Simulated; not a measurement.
# Timings for InSiNH4Cl: r²SCAN, CCSD(T) and more

InSiNH4Cl (SMILES Cl[SiH2][NH2+][In]) has 8 atoms, and is taken here with a charge of +1 and with spin multiplicity 1. A run at the CCSD(T)/def2-SVP level (96 basis functions) took 24 s, on 1 thread of an AMD EPYC (Zen 3). Every run below took under a minute.

Neighbour distances include: In–N 2.55 Å, Si–Cl 2.04 Å, Si–N 1.81 Å, Si–H 1.48 Å. Single points, computed with an electronic-structure code. Settings: core potential. Hardware for each run: 1 thread of an AMD EPYC (Zen 3).
- MP2 (def2-TZVPP, 221 functions; 15 frozen orbitals): 25 s; energy −995.16850 hartree, correlation energy −0.78409 hartree
- CCSD(T) (def2-SVP, 96 functions; 15 frozen orbitals): 24 s; energy −994.57254 hartree, correlation energy −0.52269 hartree

No ratio is drawn from the two times, since the runs differ in settings.

Another geometry was used too. Neighbour distances include: In–N 2.54 Å, Si–Cl 1.98 Å, Si–N 1.82 Å, Si–H 1.46 Å. Single point, computed with an electronic-structure code. Settings: def2-SVP (96 functions); no search from other starts; core potential. r²SCAN-D4 took 6.9 s on 1 thread of an AMD EPYC (Zen 3). Result: energy −996.56121 hartree, HOMO–LUMO gap 4.64 eV.

The CCSD(T)/def2-SVP run was launched with `dft run input.yaml --threads 1 --pin off --max-ram 2610MiB --events-out events.jsonl --progress --plain --runs-dir runs`.

Times are wall-clock times, each measured once on a host shared with other jobs, which makes it rough. The times of the program are those of a development build of December 2026. Unless noted, its times include a search for a lower state from other starts. Results belong to these settings; their convergence is not shown here.
